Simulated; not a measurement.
# Timings for Ti4Ga3Al: PBEsol and r²SCAN

The system is a crystal of composition Ti4Ga3Al. A relaxation of cell and atoms at the r²SCAN level (8 atoms, 10×10×10 k mesh) finished in 3.5 min, on 1 thread of an Arm Neoverse V2. Every run below took under five minutes.

Starting cell: 8 atoms, space group I4/mmm, edges of 5.595, 5.595 and 5.616 Å, angles of 119.9°, 119.9° and 90°, 15.60 Å³ per atom. Relaxation of cell and atoms, computed with an electronic-structure code. Settings: plane waves to 500 eV with PAW; a 10×10×10 k mesh; no spin polarisation. r²SCAN took 3.5 min on 1 thread of an Arm Neoverse V2. Result: relaxed volume 15.55 Å³/atom, no gap.

Starting cell: 8 atoms, space group I4/mmm, edges of 5.562, 5.562 and 5.573 Å, angles of 119.9°, 119.9° and 90°, 15.27 Å³ per atom. Relaxation of cell and atoms, computed with an electronic-structure code. Settings: plane waves to 420 eV with PAW; a 10×10×10 k mesh; no spin polarisation. PBEsol took 4.0 min on 1 thread of an Arm Neoverse N1. Result: relaxed volume 15.24 Å³/atom, no gap.

The r²SCAN run was launched with `dft run input.yaml --threads 1 --pin off --max-ram 2560MiB --backend cpu --events-out ev --progress --plain --runs-dir out`.

Each time is the wall time of a single run on a host shared with other jobs, which makes it rough. The program was a development build of December 2026, and later builds may differ in speed. The results hold for the settings shown, and need not be converged.
